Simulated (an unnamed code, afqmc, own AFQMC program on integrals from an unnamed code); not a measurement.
# How long does full CI take for ZrH?

ZrH has 2 atoms, and is taken here as neutral and with spin multiplicity 6, which need not be its ground state. A run at the full CI/def2-TZVP level (46 basis functions) took 16 s in the unnamed code, on one NVIDIA H100 GPU and 1 thread of an AMD EPYC 7R13 (Zen 3).

Neighbour distances: Zr–H 1.86 Å. The geometry need not be a minimum. Single points, run with the unnamed code. Settings: core potential.

| Method | Basis | Energy (hartree) | Correlation energy (hartree) | Wall time | Hardware | Notes |
| --- | --- | --- | --- | --- | --- | --- |
| PBE | def2-TZVPP (70 functions) | −47.38800 | – | 8.0 s | 1 thread, AMD EPYC 7R13 (Zen 3) | unrestricted |
| revPBE | def2-TZVPP (70 functions) | −47.42445 | – | 8.0 s | 1 thread, AMD EPYC 7R13 (Zen 3) | unrestricted |
| r²SCAN | def2-TZVPP (70 functions) | −47.40914 | – | 17 s | 1 thread, AMD EPYC 7R13 (Zen 3) | unrestricted |
| HF | def2-TZVPP (70 functions) | −46.91977 | – | 2.1 s | 1 thread, AMD EPYC 7R13 (Zen 3) | unrestricted |
| B3LYP | def2-TZVPP (70 functions) | −47.38970 | – | 2.2 s | 1 thread, AMD EPYC 7R13 (Zen 3) | unrestricted |
| PBE0 | def2-TZVPP (70 functions) | −47.37067 | – | 1.9 s | 1 thread, AMD EPYC 7R13 (Zen 3) | unrestricted |
| ωB97M-V | def2-TZVPP (70 functions) | −47.27718 | – | 16 s | 1 thread, AMD EPYC 7R13 (Zen 3) | unrestricted |
| B2PLYP | def2-TZVPP (70 functions) | −47.20721 | – | 2.9 s | 1 thread, AMD EPYC 7R13 (Zen 3) | 4 frozen orbitals; unrestricted |
| RPA@PBE | def2-TZVPP (70 functions) | −47.04646 | −0.13825 | 14 s | 1 thread, AMD EPYC 7R13 (Zen 3) | 4 frozen orbitals; unrestricted |
| CCSD(T) | def2-TZVPP (70 functions) | −46.96513 | −0.04536 | 13 s | 1 thread, AMD EPYC 7R13 (Zen 3) | 4 frozen orbitals; unrestricted |
| CCSD(T) | def2-QZVPP (111 functions) | −46.96935 | −0.04808 | 42 s | 1 × NVIDIA H100 + 2 threads, AMD EPYC 7R13 (Zen 3) | 4 frozen orbitals; unrestricted |
| CCSDT(Q) | def2-TZVPP (70 functions) | −46.96552 | −0.04575 | 9.5 s | 1 × NVIDIA H100 + 2 threads, AMD EPYC 7R13 (Zen 3) | 4 frozen orbitals; unrestricted |
| CCSDTQ | def2-TZVP (46 functions) | −46.95328 | −0.03655 | 12 s | 1 × NVIDIA H100 + 1 thread, AMD EPYC 7R13 (Zen 3) | 4 frozen orbitals; unrestricted |
| full CI | def2-TZVP (46 functions) | −46.94938 | – | 16 s | 1 × NVIDIA H100 + 1 thread, AMD EPYC 7R13 (Zen 3) | 4 frozen orbitals; restricted open-shell |

No ratio to PBE/def2-TZVPP is drawn for the higher levels, because of different hardware or settings or searches for a lower state. CCSDT(Q)/def2-TZVPP lies 0.39 millihartree below CCSD(T)/def2-TZVPP.

The geometry is the same as above. Single point, run with afqmc (an in-house AFQMC program). Settings: def2-TZVP (46 functions); unrestricted; 5 correlated electrons; integrals made beforehand. AFQMC/HF (phaseless, with the HF trial state; statistical error 0.15 millihartree) result: energy −46.94979 hartree.

The full CI/def2-TZVP run was launched with `dft run in.yaml --threads 1 --pin off --events-out ev --progress --plain --max-ram 16896MiB --backend cuda --devices 0, --max-vram 18GiB`.

Times are wall-clock times, each measured once on a host shared with other jobs, which makes it rough. Other jobs may have used the GPU too. The unnamed code was a development build of December 2026, and later builds may differ in speed. Unless noted, its times include a search for a lower state from other starts. The results hold for the settings shown, and need not be converged.
